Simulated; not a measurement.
# Timings for BeZn2O3: PBE and r²SCAN

The system is a crystal of composition BeZn2O3. A run at the r²SCAN level (12 atoms, 6×6×6 k mesh) needed 72 s, on 1 thread of an Arm Neoverse V2. Every run below took under five minutes.

Cell: 12 atoms, space group Cmc2_1, edges of 5.359, 5.359 and 4.924 Å, angles of 90°, 90° and 59.9°, 10.20 Å³ per atom. Single points, run with an electronic-structure code. Settings: a 6×6×6 k mesh; no spin polarisation. Each run used 1 thread of an Arm Neoverse V2.

| Method | Basis | Gap (eV) | Pressure (GPa) | Largest force (eV/Å) | Wall time | Notes |
| --- | --- | --- | --- | --- | --- | --- |
| PBE | PAW, 420 eV | 2.07 | – | – | 58 s | started from an earlier run; also analysis of states |
| r²SCAN | PAW, 500 eV | 2.55 | −5.9 | 0.179 | 72 s | also forces and stress |

No ratio is drawn from the two times, since the runs differ in settings.

The r²SCAN run was launched with `dft run input.yaml --threads 1 --pin off --max-ram 2560MiB --backend cpu --events-out ev --progress --plain --runs-dir out`.

Each time is the wall time of a single run on a host shared with other jobs, which makes it rough. The program was a development build of December 2026, and later builds may differ in speed. Gaps are read on the k mesh, which can miss the band edges. Results belong to these settings; their convergence is not shown here.
